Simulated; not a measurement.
# The cost of calculations on C2H7AlOSi

C2H7AlOSi (SMILES [CH2]1O[SiH2][CH2][AlH]1) has 12 atoms, and is taken here as neutral and with spin multiplicity 1. A run at the CCSD(T)/def2-TZVPP level (275 basis functions) finished in 45 s, on 4 threads of an AMD EPYC 9R45 (Zen 5). Every run below took under a minute.

Neighbour distances include: Si–O 1.66 Å, Si–C 1.86 Å, Al–C 1.96 to 1.99 Å, C–O 1.44 Å. Single points, computed with an electronic-structure code. Each run used 4 threads of an AMD EPYC 9R45 (Zen 5).

| Method | Basis | Energy (hartree) | Correlation energy (hartree) | HOMO–LUMO gap (eV) | Dipole (D) | Wall time | Notes |
| --- | --- | --- | --- | --- | --- | --- | --- |
| PBE-D4 | def2-TZVPP (275 functions) | −687.20006 | – | 3.66 | 1.67 | 1.1 s | also forces |
| r²SCAN-D4 | def2-TZVPP (275 functions) | −687.53715 | – | 4.23 | 1.76 | 2.0 s | also forces |
| PBE0-D4 | def2-TZVPP (275 functions) | −687.26601 | – | 5.75 | – | 1.4 s |  |
| ωB97M-V | def2-TZVPP (275 functions) | −687.57052 | – | 9.57 | 1.87 | 4.2 s | also forces |
| ωB97X-V | def2-TZVPP (275 functions) | −687.54371 | – | 9.99 | – | 3.0 s |  |
| B2PLYP | def2-TZVPP (275 functions) | −687.31204 | – | – | – | 2.5 s | 13 frozen orbitals |
| MP2 | def2-QZVPP (521 functions) | −686.48646 | −0.83108 | – | – | 9.5 s | 13 frozen orbitals |
| CCSD(T) | def2-TZVPP (275 functions) | −686.48594 | −0.85420 | – | – | 45 s | 13 frozen orbitals |

On like hardware and at like settings, r²SCAN-D4/def2-TZVPP took about 1.7 times as long as PBE-D4/def2-TZVPP, and ωB97M-V/def2-TZVPP about 3.7 times. No ratio to PBE-D4/def2-TZVPP is drawn for the other higher levels, since the runs differ in settings.

The CCSD(T)/def2-TZVPP run was launched with `dft run in.yaml --threads 4 --pin off --events-out ev --progress --plain --max-ram 10444MiB`.

Times are wall-clock times, each measured once on a shared host, where other jobs can slow it. The times of the program are those of a development build of December 2026. Unless noted, its times include a search for a lower state from other starts. The results hold for the settings shown, and need not be converged.
